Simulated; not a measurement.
# How long does r²SCAN take for CH4Al2Si?

CH4Al2Si has 8 atoms, and is taken here as neutral and with spin multiplicity 1. A run at the r²SCAN-D4/def2-SVP level (88 basis functions) took 1.5 s, on 1 thread of an Intel Xeon 6975P-C (Granite Rapids). Every run below took under ten seconds.

Neighbour distances include: Al–Si 2.43 to 2.60 Å, Al–Al 2.66 Å, Si–C 1.94 Å, Al–C 2.05 to 2.08 Å. Single points, computed with an electronic-structure code. Hardware for each run: 1 thread of an Intel Xeon 6975P-C (Granite Rapids).

| Method | Basis | Energy (hartree) | HOMO–LUMO gap (eV) | Wall time | Notes |
| --- | --- | --- | --- | --- | --- |
| r²SCAN-D4 | def2-SVP (88 functions) | −814.36852 | 1.22 | 1.5 s | no search from other starts |
| HF | STO-3G (36 functions) | −803.14567 | – | 0.16 s |  |

No ratio is drawn from the two times, since the runs differ in settings.

The r²SCAN-D4/def2-SVP run was launched with `dft run input.yaml --threads 1 --pin off --max-ram 2610MiB --events-out events.jsonl --progress --plain --runs-dir runs`.

Each time is the wall time of a single run on a host shared with other jobs, which makes it rough. The program was a development build of December 2026, and later builds may differ in speed. Unless noted, its times include a search for a lower state from other starts. Results belong to these settings; their convergence is not shown here.
